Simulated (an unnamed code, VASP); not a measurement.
# How long does HSE06 take for Sr3Zr6Pb3O18?

The system is an interface cell of composition Sr3Zr6Pb3O18. A run at the HSE06 level (30 atoms, 6×6×1 k mesh) finished in 6.0 min in the unnamed code, on 4 threads of an Arm Neoverse V2.

Cell: 30 atoms, edges of 4.130, 4.130 and 24.839 Å, angles of 90°. Single point with fields on a grid, computed with the unnamed code. Settings: plane waves to 420 eV with PAW (an earlier set); a 6×6×1 k mesh; no spin polarisation. HSE06 took 6.0 min on 4 threads of an Arm Neoverse V2. Result: gap 3.58 eV.

Another structure of this composition: 30 atoms, edges of 4.141, 4.141 and 24.810 Å, angles of 90°. Single point with forces and stress, computed with VASP 6.6.1. Settings: plane waves to 520 eV with PAW (O, Pb_d, Sr_sv, Zr_sv); a 6×6×1 k mesh; no spin polarisation; PBEsol. Result: gap 2.37 eV, largest force 0.014 eV/Å.

The HSE06 run was launched with `dft run input.yaml --threads 4 --pin off --max-ram 12288MiB --backend cpu --events-out ev --progress --plain --runs-dir out`.

Times are wall-clock times, each measured once on a host shared with other jobs, which makes it rough. The unnamed code was a development build of December 2026, and later builds may differ in speed. Gaps lie between the cell's highest filled and lowest empty level on the k mesh. The results hold for the settings shown, and need not be converged.
